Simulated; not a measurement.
# Y2Al3Si2 at 2 levels of theory: results, times and hardware

The system is a crystal of composition Y2Al3Si2. A run at the r²SCAN level (7 atoms, 8×6×6 k mesh) finished in 36 s, on 1 thread of an Intel Xeon at 2.7 GHz. Every run below took under five minutes.

Cell: 7 atoms, space group Amm2, edges of 4.436, 6.228 and 6.228 Å, angles of 57.5°, 90° and 90°, 20.73 Å³ per atom. Single points with forces and stress, computed with an electronic-structure code. Settings: an 8×6×6 k mesh; no spin polarisation. Each run used 1 thread of an Intel Xeon at 2.7 GHz.
- PBE (plane waves to 420 eV with PAW; also bands on a path, DOS, Bader charges, populations and fields on a grid): 3.6 min; no gap, pressure 0.0 GPa, largest force 0.003 eV/Å
- r²SCAN (plane waves to 500 eV with PAW): 36 s; no gap, pressure −0.5 GPa, largest force 0.226 eV/Å

No ratio is drawn from the two times, since the runs differ in settings.

The r²SCAN run was launched with `dft run input.yaml --threads 1 --pin off --max-ram 2560MiB --backend cpu --events-out ev --progress --plain --runs-dir out`.

Each time is the wall time of a single run on a shared host, where other jobs can slow it. The program was a development build of December 2026, and later builds may differ in speed. The results hold for the settings shown, and need not be converged.
